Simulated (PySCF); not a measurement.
# The cost of calculations on C2DyO2

C2DyO2 has 5 atoms, and is taken here with a charge of +3 and with spin multiplicity 1. A run at the B3LYP level (89 basis functions) needed 5.1 s in PySCF, on 2 threads of an Intel Xeon Platinum 8259CL (Cascade Lake), building on an earlier run. Every run below took under ten seconds.

Neighbour distances: Dy–C 2.59 Å, C–O 1.12 Å. Single points with forces, computed with PySCF 2.14.0. Settings: Dy lcecp-1-SVP with ECP55, C def2-SVP, O def2-SVP (89 functions); density fitting; 9 f electrons in the core, outside the multiplicity; started from an earlier run. Each one ran with 2 threads of an Intel Xeon Platinum 8259CL (Cascade Lake).
- BP86: 5.7 s; energy −262.24563 hartree, HOMO–LUMO gap 5.14 eV
- PBE: 5.6 s; energy −261.96153 hartree, HOMO–LUMO gap 5.06 eV
- B3LYP: 5.1 s; energy −262.20769 hartree, HOMO–LUMO gap 7.13 eV

No ratio to PBE is drawn for B3LYP, because of a start from an earlier run.

The B3LYP run was launched with `OMP_NUM_THREADS=2 python run.py`.

Times are wall-clock times, each measured once on a host shared with other jobs, which makes it rough. Results belong to these settings; their convergence is not shown here.
